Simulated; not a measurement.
# What PBE and CCSD(T) cost for C3H11InP

C3H11InP has 16 atoms, and is taken here as neutral and with spin multiplicity 2. A run at the CCSD(T)/def2-SVP level (141 basis functions) took 21 s, on 8 threads of an AMD EPYC 9R45 (Zen 5).

Neighbour distances: In–P 2.94 Å, In–C 2.15 to 2.17 Å, P–H 1.42 Å, C–H 1.10 Å. Single points, run with an electronic-structure code. Settings: def2-SVP (141 functions); unrestricted; core potential. Each run used 8 threads of an AMD EPYC 9R45 (Zen 5).

| Method | Energy (hartree) | Correlation energy (hartree) | Wall time | Notes |
| --- | --- | --- | --- | --- |
| BLYP | −651.97528 | – | 0.68 s |  |
| PBE | −651.77732 | – | 0.70 s |  |
| r²SCAN | −652.09203 | – | 1.3 s |  |
| HF | −649.67786 | – | 0.60 s |  |
| B3LYP | −652.21864 | – | 1.0 s |  |
| PBE0-D4 | −651.85451 | – | 1.0 s |  |
| ωB97M-V | −651.95281 | – | 3.3 s |  |
| B2PLYP | −651.55552 | – | 1.2 s | 12 frozen orbitals |
| MP2 | −650.31901 | −0.64115 | 0.64 s | 12 frozen orbitals |
| RPA@PBE | −650.78028 | −1.15359 | 1.5 s | 12 frozen orbitals |
| CCSD(T) | −650.42463 | −0.74677 | 21 s | 12 frozen orbitals |

No ratio to PBE is drawn for the higher levels, because of different settings or searches for a lower state. MP2 gives 86 % of the correlation energy of CCSD(T).

The CCSD(T) run was launched with `dft run molecule.yaml --threads 8 --pin off --max-ram 17400MiB --events-out events.jsonl --progress --plain --runs-dir runs`.

Times are wall-clock times, each measured once on a host shared with other jobs, which makes it rough. The program was a development build of December 2026, and later builds may differ in speed. Unless noted, its times include a search for a lower state from other starts. The results hold for the settings shown, and need not be converged.
